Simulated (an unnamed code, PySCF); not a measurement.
# How long does MP2 take for C5H3F2N?

C5H3F2N (SMILES Fc1cccc(F)n1) has 11 atoms, and is taken here as neutral and with spin multiplicity 1. A run at the MP2/def2-TZVPP level (290 basis functions) finished in 11 s in the unnamed code, on 2 threads of an Intel Xeon 6975P-C (Granite Rapids).

Neighbour distances: C–F 1.33 Å, C–N 1.32 Å, C–C 1.40 Å, C–H 1.09 Å. Single points, computed with the unnamed code. Each run used 2 threads of an Intel Xeon 6975P-C (Granite Rapids).
- PBE0 (def2-SVPD, 190 functions; also forces): 6.3 s; energy −445.99605 hartree, HOMO–LUMO gap 6.43 eV, dipole 3.80 D
- MP2 (def2-TZVPP, 290 functions; 8 frozen orbitals): 11 s; energy −446.04732 hartree, correlation energy −1.45611 hartree
- CCSD(T) (def2-SVP, 127 functions; 8 frozen orbitals): 16 s; energy −445.29446 hartree, correlation energy −1.22852 hartree

No ratio to PBE0/def2-SVPD is drawn for MP2/def2-TZVPP or CCSD(T)/def2-SVP, since the runs differ in settings.

Another geometry was used too. Neighbour distances: C–F 1.33 Å, C–N 1.31 Å, C–C 1.38 to 1.39 Å, C–H 1.08 Å. NMR calculations, run with PySCF 2.14.0 (with in-house routines). Settings: pcSseg-2 (330 functions); density fitting. Each run used 1 thread of an AMD EPYC 9R14 (Zen 4).
- KT3: mean C shielding 48.2 ppm, mean H shielding 24.65 ppm, HOMO–LUMO gap 4.57 eV
- ωB97X-D: mean C shielding 38.5 ppm, mean H shielding 24.34 ppm, HOMO–LUMO gap 10.03 eV

On like hardware and at like settings, ωB97X-D took about as long as KT3.

Another geometry was used too. Neighbour distances: C–F 1.33 Å, C–N 1.31 Å, C–C 1.39 Å, C–H 1.08 Å. Single point, run with the unnamed code. Settings: def2-SVP (127 functions); no search from other starts. r²SCAN-D4 took 1.6 s on 2 threads of an Intel Xeon 6975P-C (Granite Rapids). Result: energy −446.21985 hartree, HOMO–LUMO gap 4.90 eV.

The MP2/def2-TZVPP run was launched with `dft run input.yaml --threads 2 --pin off --max-ram 5220MiB --events-out events.jsonl --progress --plain --runs-dir runs`.

Times are wall-clock times, each measured once on a shared host, where other jobs can slow it. The times of the unnamed code are those of a development build of December 2026. Unless noted, its times include a search for a lower state from other starts. The results hold for the settings shown, and need not be converged.
